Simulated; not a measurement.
# C4H5BrOSi at 3 levels of theory: results, times and hardware

C4H5BrOSi (SMILES [SiH3]c1ccc(Br)o1) has 12 atoms, and is taken here as neutral and with spin multiplicity 1. A run at the CCSD(T)/def2-SVP level (145 basis functions) finished in 96 s, on 2 threads of an Intel Xeon at 2.5 GHz (Skylake/Cascade Lake). Every run below took under five minutes.

Neighbour distances include: C–Br 1.86 Å, Si–C 1.87 Å, C–O 1.35 to 1.39 Å, C–C 1.38 to 1.43 Å. Single points, run with an electronic-structure code. Each run used 2 threads of an Intel Xeon at 2.5 GHz (Skylake/Cascade Lake).

| Method | Basis | Energy (hartree) | Correlation energy (hartree) | Wall time | Notes |
| --- | --- | --- | --- | --- | --- |
| MP2 | def2-TZVPP (315 functions) | −3091.91167 | −1.26452 | 43 s | 19 frozen orbitals |
| CCSD(T) | def2-SVP (145 functions) | −3091.08155 | −1.11378 | 96 s | 19 frozen orbitals |

No cost ratio is given, since the runs differ in settings.

Another geometry was used too. Neighbour distances include: C–Br 1.87 Å, Si–C 1.88 Å, C–O 1.34 to 1.36 Å, C–C 1.36 to 1.41 Å. Single point, computed with an electronic-structure code. Settings: def2-SVP (145 functions); no search from other starts. r²SCAN-D4 took 5.7 s on 2 threads of an Intel Xeon at 2.5 GHz (Skylake/Cascade Lake). Result: energy −3093.53700 hartree, HOMO–LUMO gap 4.62 eV.

The CCSD(T)/def2-SVP run was launched with `dft run input.yaml --threads 2 --pin off --max-ram 5220MiB --events-out events.jsonl --progress --plain --runs-dir runs`.

Each time is the wall time of a single run on a host shared with other jobs, which makes it rough. The times of the program are those of a development build of December 2026. Unless noted, its times include a search for a lower state from other starts. The results hold for the settings shown, and need not be converged.
